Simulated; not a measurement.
# How long does r²SCAN take for ZrW17S36?

The system is a supercell of composition ZrW17S36. A run at the r²SCAN level (54 atoms, 3×3×2 k mesh) finished in 4.5 min, on 4 threads of an Arm Neoverse V1.

Starting cell: 54 atoms, edges of 9.540, 9.540 and 12.500 Å, angles of 90°, 90° and 120°, 18.24 Å³ per atom. Relaxation of the atoms, run with an electronic-structure code. Further output: populations and field gradients. Settings: plane waves to 420 eV with PAW; a 3×3×2 k mesh; no spin polarisation. PBE took 4.9 min on 4 threads of an Arm Neoverse V1. Result: no gap.

Cell: 54 atoms, edges of 9.540, 9.540 and 12.500 Å, angles of 90°, 90° and 120°, 18.24 Å³ per atom. Its atoms' positions may differ from those above. Single point with forces, stress, populations, fields on a grid and field gradients, computed with an electronic-structure code. Settings: plane waves to 500 eV with PAW; a 3×3×2 k mesh; no spin polarisation. r²SCAN took 4.5 min on 4 threads of an Arm Neoverse V1. Result: no gap, pressure 1.1 GPa, largest force 0.271 eV/Å.

The r²SCAN run was launched with `dft run input.yaml --threads 4 --pin off --max-ram 8192MiB --backend cpu --events-out ev --progress --plain --runs-dir out`.

Each time is the wall time of a single run on a host shared with other jobs, which makes it rough. The times of the program are those of a development build of December 2026. Results belong to these settings; their convergence is not shown here.
